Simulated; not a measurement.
# What PBE and CCSD(T) cost for C2H5OSi

C2H5OSi has 9 atoms, and is taken here with a charge of +1 and with spin multiplicity 1. A run at the CCSD(T)/def2-TZVPP level (205 basis functions) took 68 s, on 2 threads of an Arm Neoverse V1. Every run below took under five minutes.

Neighbour distances include: Si–O 1.60 Å, C–O 1.31 Å, C–C 1.19 Å, Si–H 1.46 to 1.47 Å. No bond of normal length joins C2H3OSi, H and H, which come within 0.78 Å. Single points, computed with an electronic-structure code. Settings: def2-TZVPP (205 functions). Each run used 2 threads of an Arm Neoverse V1.

| Method | Energy (hartree) | Correlation energy (hartree) | HOMO–LUMO gap (eV) | Wall time | Notes |
| --- | --- | --- | --- | --- | --- |
| PBE-D4 | −443.26237 | – | – | 2.1 s |  |
| r²SCAN-D4 | −443.47894 | – | – | 4.3 s |  |
| B3LYP-D4 | −443.63086 | – | – | 2.6 s |  |
| PBE0-D4 | −443.29193 | – | 4.89 | 2.7 s |  |
| ωB97M-V | −443.51092 | – | – | 9.0 s |  |
| CCSD(T) | −442.84543 | −0.71478 | – | 68 s | 8 frozen orbitals |

At the same numerical settings on the same kind of machine, r²SCAN-D4 took about 2.0 times as long as PBE-D4, ωB97M-V about 4.2 times and CCSD(T) about 32 times.

The CCSD(T) run was launched with `dft run in.yaml --threads 2 --pin off --events-out ev --progress --plain --max-ram 4352MiB`.

Each time is the wall time of a single run on a shared host, where other jobs can slow it. The times of the program are those of a development build of December 2026. Unless noted, its times include a search for a lower state from other starts. Results belong to these settings; their convergence is not shown here.
